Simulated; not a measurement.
# The cost of calculations on CHGeSi

CHGeSi has 4 atoms, and is taken here as neutral and with spin multiplicity 6, which need not be its ground state. A run at the CCSDT(Q)/cc-pVDZ level (64 basis functions) needed 83 s, on 1 thread of an Arm Neoverse V1. Every run below took under five minutes.

Neighbour distances: Ge–Si 2.33 Å, Ge–C 2.08 Å, Si–C 1.78 Å, Si–H 1.50 Å. Single points, run with an electronic-structure code. Settings: cc-pVDZ (64 functions). Each run used 1 thread of an Arm Neoverse V1.

| Method | Energy (hartree) | Correlation energy (hartree) | Wall time | Notes |
| --- | --- | --- | --- | --- |
| PBE | −2404.32126 | – | 18 s | unrestricted |
| r²SCAN | −2404.77947 | – | 22 s | unrestricted |
| HF | −2402.44088 | – | 3.9 s | unrestricted |
| B3LYP | −2404.88877 | – | 4.5 s | unrestricted |
| PBE0 | −2404.40481 | – | 4.4 s | unrestricted |
| ωB97M-V | −2404.67449 | – | 21 s | unrestricted |
| B2PLYP | −2404.23963 | – | 6.5 s | 20 frozen orbitals; unrestricted |
| RPA@PBE | −2402.82406 | −0.42143 | 23 s | 20 frozen orbitals; unrestricted |
| SC-NEVPT2(13,11) | −2402.64932 | – | 18 s | frozen core; restricted open-shell |
| CCSD(T) | −2402.70301 | −0.26213 | 18 s | 20 frozen orbitals; unrestricted |
| CCSDT(Q) | −2402.70625 | −0.26536 | 83 s | 20 frozen orbitals; unrestricted |

No ratio to PBE is drawn for the higher levels, because of different settings or searches for a lower state. CCSDT(Q) lies 3.24 millihartree below CCSD(T).

The CCSDT(Q) run was launched with `dft run in.yaml --threads 1 --pin off --events-out ev --progress --plain --max-ram 2393MiB`.

Each time is the wall time of a single run on a host shared with other jobs, which makes it rough. The times of the program are those of a development build of December 2026. Unless noted, its times include a search for a lower state from other starts. Results belong to these settings; their convergence is not shown here.
